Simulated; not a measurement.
# C2H5ClN2: results and run times by method

C2H5ClN2 (SMILES CNC(=N)Cl) has 10 atoms, and is taken here as neutral and with spin multiplicity 1. A run at the CCSD(T)/def2-TZVPP level (236 basis functions) took 1.8 min, on 4 threads of an Arm Neoverse V2. Every run below took under five minutes.

Neighbour distances: C–Cl 1.77 Å, C–N 1.26 to 1.44 Å, N–H 1.00 to 1.01 Å, C–H 1.09 Å. Single points, run with an electronic-structure code. Each run used 4 threads of an Arm Neoverse V2.

| Method | Basis | Energy (hartree) | Correlation energy (hartree) | HOMO–LUMO gap (eV) | Dipole (D) | Wall time | Notes |
| --- | --- | --- | --- | --- | --- | --- | --- |
| BLYP-D4 | def2-TZVPP (236 functions) | −648.95981 | – | 5.31 | – | 1.6 s |  |
| revPBE-D4 | def2-TZVPP (236 functions) | −648.90241 | – | 5.39 | – | 1.6 s |  |
| B97M-V | def2-TZVPP (236 functions) | −648.87675 | – | 6.01 | – | 7.0 s |  |
| r²SCAN-D4 | def2-TZVPP (236 functions) | −648.87873 | – | 5.93 | 2.11 | 3.9 s | also forces |
| HSE06-D4 | def2-TZVPP (236 functions) | −648.63002 | – | 6.89 | – | 2.5 s |  |
| PBE0-D4 | def2-TZVPP (236 functions) | −648.64821 | – | 7.67 | – | 2.3 s |  |
| ωB97X-V | def2-TZVPP (236 functions) | −648.88545 | – | 12.16 | – | 6.0 s |  |
| PBE-QIDH | def2-TZVPP (236 functions) | −648.52736 | – | – | – | 4.3 s | 9 frozen orbitals |
| MP2 | def2-QZVPP (448 functions) | −648.15113 | −1.00594 | – | – | 16 s | 9 frozen orbitals |
| RPA@PBE | def2-TZVPP (236 functions) | −648.56488 | −1.49767 | – | – | 4.2 s | 9 frozen orbitals |
| CCSD(T) | def2-TZVPP (236 functions) | −648.13798 | −1.01433 | – | – | 1.8 min | 9 frozen orbitals |

On like hardware and at like settings, PBE-QIDH/def2-TZVPP took about 2.8 times as long as BLYP-D4/def2-TZVPP, RPA@PBE/def2-TZVPP about 2.7 times and CCSD(T)/def2-TZVPP about 71 times. No ratio to BLYP-D4/def2-TZVPP is drawn for r²SCAN-D4/def2-TZVPP or MP2/def2-QZVPP, since the runs differ in settings.

The CCSD(T)/def2-TZVPP run was launched with `dft run in.yaml --threads 4 --pin off --events-out ev --progress --plain --max-ram 10444MiB`.

Times are wall-clock times, each measured once on a host shared with other jobs, which makes it rough. The times of the program are those of a development build of December 2026. Unless noted, its times include a search for a lower state from other starts. The results hold for the settings shown, and need not be converged.
